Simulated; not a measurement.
# GaBSiH6 at 3 levels of theory: results, times and hardware

GaBSiH6 (SMILES [BH3-][Ga+][SiH3]) has 9 atoms, and is taken here as neutral and with spin multiplicity 1. A run at the CCSD(T)/def2-TZVP level (152 basis functions) needed 19 s, on 2 threads of an Intel Xeon Platinum 8259CL (Cascade Lake). Every run below took under a minute.

Neighbour distances: Ga–Si 2.47 Å, Ga–B 2.02 Å, Si–H 1.50 Å, B–H 1.22 Å. Single points, run with an electronic-structure code. Each one ran with 2 threads of an Intel Xeon Platinum 8259CL (Cascade Lake).
- PBE0 (def2-TZVPD, 188 functions; also forces): 6.0 s; energy −2242.36336 hartree, HOMO–LUMO gap 4.56 eV, dipole 3.78 D
- CCSD(T) (def2-TZVP, 152 functions; 15 frozen orbitals): 19 s; energy −2240.84553 hartree, correlation energy −0.52364 hartree

No ratio is drawn from the two times, since the runs differ in settings.

Another geometry was used too. Neighbour distances: Ga–Si 2.58 Å, Ga–B 2.17 Å, Si–H 1.49 Å, B–H 1.19 Å. Single point, computed with an electronic-structure code. Settings: def2-SVP (94 functions); no search from other starts. r²SCAN-D4 took 1.7 s on 2 threads of an Intel Xeon Platinum 8259CL (Cascade Lake). Result: energy −2242.33813 hartree, HOMO–LUMO gap 3.22 eV.

The CCSD(T)/def2-TZVP run was launched with `dft run input.yaml --threads 2 --pin off --max-ram 4350MiB --events-out events.jsonl --progress --plain --runs-dir runs`.

Times are wall-clock times, each measured once on a shared host, where other jobs can slow it. The program was a development build of December 2026, and later builds may differ in speed. Unless noted, its times include a search for a lower state from other starts. Results belong to these settings; their convergence is not shown here.
